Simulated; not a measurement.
# Timings for CHNTe: PBE, CCSD(T) and more

CHNTe has 4 atoms, and is taken here as neutral and with spin multiplicity 1. A run at the CCSD(T)/def2-TZVPP level (126 basis functions) took 13 s, on 2 threads of an Arm Neoverse V2. Every run below took under a minute.

Neighbour distances: C–Te 2.03 Å, C–N 1.15 Å, Te–H 1.66 Å. Single points, computed with an electronic-structure code. Settings: def2-TZVPP (126 functions); core potential. Each one ran with 2 threads of an Arm Neoverse V2.

| Method | Energy (hartree) | Correlation energy (hartree) | HOMO–LUMO gap (eV) | Wall time | Notes |
| --- | --- | --- | --- | --- | --- |
| PBE-D4 | −361.36955 | – | – | 0.85 s |  |
| r²SCAN-D4 | −361.53349 | – | – | 1.8 s |  |
| B3LYP-D4 | −361.57889 | – | – | 1.0 s |  |
| PBE0-D4 | −361.38249 | – | 5.57 | 1.0 s |  |
| ωB97M-V | −361.42817 | – | – | 3.5 s |  |
| CCSD(T) | −360.71987 | −0.81092 | – | 13 s | 6 frozen orbitals |

With matching settings and hardware, ωB97M-V took about 1.9 times as long as r²SCAN-D4, and CCSD(T) about 6.9 times.

The CCSD(T) run was launched with `dft run in.yaml --threads 2 --pin off --events-out ev --progress --plain --max-ram 4352MiB`.

Times are wall-clock times, each measured once on a host shared with other jobs, which makes it rough. The times of the program are those of a development build of December 2026. Unless noted, its times include a search for a lower state from other starts. The results hold for the settings shown, and need not be converged.
